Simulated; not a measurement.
How long does CCSD(T) take for Ba3?

Ba3 has 3 atoms, and is taken here as neutral and with spin multiplicity 5, which need not be its ground state. A run at the CCSD(T)/def2-TZVPP level (120 basis functions) took 10 s, on 4 threads of an Arm Neoverse V2, building on an earlier run. Every run below took under a minute.

Neighbour distances: Ba–Ba 4.02 Å. Single points, computed with an electronic-structure code. Settings: unrestricted; no search from other starts; core potential; started from an earlier run. Each run used 4 threads of an Arm Neoverse V2.

Method    Basis                       Energy (hartree)  Correlation energy (hartree)  Wall time  Notes
PBE       def2-TZVP (120 functions)   −76.43748         –                             2.2 s
r²SCAN    def2-TZVP (120 functions)   −76.39727         –                             14 s
r²SCAN0   def2-TZVP (120 functions)   −76.31518         –                             14 s
ωB97M-V   def2-TZVP (120 functions)   −76.11727         –                             40 s
ωB97X-V   def2-TZVP (120 functions)   −76.28536         –                             38 s
PBE-QIDH  def2-TZVP (120 functions)   −76.13085         –                             7.0 s      no frozen orbitals
MP2       def2-TZVP (120 functions)   −75.72446         −0.44873                      1.0 s      no frozen orbitals
RPA@PBE   def2-TZVP (120 functions)   −76.05382         −0.82349                      3.4 s      no frozen orbitals
CCSD(T)   def2-TZVPP (120 functions)  −75.81283         −0.53709                      10 s       no frozen orbitals

No ratio to PBE/def2-TZVP is drawn for the higher levels, because of different settings or a start from an earlier run. ⟨S²⟩ of the unrestricted determinant reaches 6.49, against 6.00 for a pure spin state. The T1 diagnostic reaches 0.097, so coupled cluster is less dependable here than usual.

The CCSD(T)/def2-TZVPP run was launched with:
    dft run in.yaml --threads 4 --pin off --events-out ev --progress --plain --max-ram 3916MiB

Times are wall-clock times, each measured once on a shared host, where other jobs can slow it. The program was a development build of December 2026, and later builds may differ in speed. Results belong to these settings; their convergence is not shown here.
